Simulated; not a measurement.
# C2H8AlNO: results and run times by method

C2H8AlNO has 13 atoms, and is taken here as neutral and with spin multiplicity 1. A run at the CCSD(T)/def2-TZVPP level (278 basis functions) finished in 2.1 min, on 4 threads of an AMD EPYC 9R14 (Zen 4).

Neighbour distances include: Al–O 1.73 Å, Al–C 2.09 Å, C–N 1.29 Å, C–C 1.47 Å. Single points, run with an electronic-structure code. Each run used 4 threads of an AMD EPYC 9R14 (Zen 4).

| Method | Basis | Energy (hartree) | Correlation energy (hartree) | HOMO–LUMO gap (eV) | Dipole (D) | Wall time | Notes |
| --- | --- | --- | --- | --- | --- | --- | --- |
| BLYP-D4 | def2-TZVPP (278 functions) | −453.49646 | – | 2.91 | – | 1.6 s |  |
| revPBE-D4 | def2-TZVPP (278 functions) | −453.45386 | – | 2.87 | – | 1.6 s |  |
| B97M-V | def2-TZVPP (278 functions) | −453.46937 | – | 3.58 | – | 5.5 s |  |
| r²SCAN-D4 | def2-TZVPP (278 functions) | −453.40705 | – | 3.38 | 6.88 | 3.1 s | also forces |
| HF | cc-pVTZ (266 functions) | −451.74268 | – | – | 7.13 | 2.5 s | also forces |
| HSE06-D4 | def2-TZVPP (278 functions) | −453.17808 | – | 4.47 | – | 2.4 s |  |
| PBE0-D4 | def2-TZVPP (278 functions) | −453.19617 | – | 5.26 | – | 2.2 s |  |
| r²SCAN0-D4 | def2-TZVPP (278 functions) | −453.37621 | – | 5.61 | – | 3.4 s |  |
| PBE-QIDH | def2-TZVPP (278 functions) | −453.07252 | – | – | – | 4.2 s | 9 frozen orbitals |
| MP2 | def2-QZVPP (538 functions) | −452.70431 | −0.93619 | – | – | 17 s | 9 frozen orbitals |
| RPA@PBE | def2-TZVPP (278 functions) | −453.14214 | −1.45373 | – | – | 5.5 s | 9 frozen orbitals |
| CCSD(T) | def2-TZVPP (278 functions) | −452.70416 | −0.95376 | – | – | 2.1 min | 9 frozen orbitals |

On like hardware and at like settings, PBE-QIDH/def2-TZVPP took about 2.7 times as long as BLYP-D4/def2-TZVPP, RPA@PBE/def2-TZVPP about 3.6 times and CCSD(T)/def2-TZVPP about 82 times. No ratio to BLYP-D4/def2-TZVPP is drawn for r²SCAN-D4/def2-TZVPP or MP2/def2-QZVPP, since the runs differ in settings.

The CCSD(T)/def2-TZVPP run was launched with `dft run in.yaml --threads 4 --pin off --events-out ev --progress --plain --max-ram 10444MiB`.

Times are wall-clock times, each measured once on a host shared with other jobs, which makes it rough. The times of the program are those of a development build of December 2026. Unless noted, its times include a search for a lower state from other starts. The results hold for the settings shown, and need not be converged.
